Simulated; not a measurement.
# The cost of calculations on C5H3FN2

C5H3FN2 (SMILES C#Cn1ccnc1F) has 11 atoms, and is taken here as neutral and with spin multiplicity 1. A run at the r²SCAN-D4/def2-SVP level (127 basis functions) finished in 4.2 s, on 2 threads of an Intel Xeon at 2.5 GHz (Skylake/Cascade Lake). Every run below took under ten seconds.

Neighbour distances: C–F 1.32 Å, C–N 1.29 to 1.38 Å, C–C 1.20 to 1.36 Å, C–H 1.05 to 1.07 Å. Single points, computed with an electronic-structure code. Each run used 2 threads of an Intel Xeon at 2.5 GHz (Skylake/Cascade Lake).

| Method | Basis | Energy (hartree) | HOMO–LUMO gap (eV) | Wall time | Notes |
| --- | --- | --- | --- | --- | --- |
| r²SCAN-D4 | def2-SVP (127 functions) | −401.06838 | 4.94 | 4.2 s | no search from other starts |
| HF | STO-3G (43 functions) | −394.15722 | – | 0.73 s |  |

No ratio is drawn from the two times, since the runs differ in settings.

The r²SCAN-D4/def2-SVP run was launched with `dft run input.yaml --threads 2 --pin off --max-ram 5220MiB --events-out events.jsonl --progress --plain --runs-dir runs`.

Each time is the wall time of a single run on a shared host, where other jobs can slow it. The program was a development build of December 2026, and later builds may differ in speed. Unless noted, its times include a search for a lower state from other starts. Results belong to these settings; their convergence is not shown here.
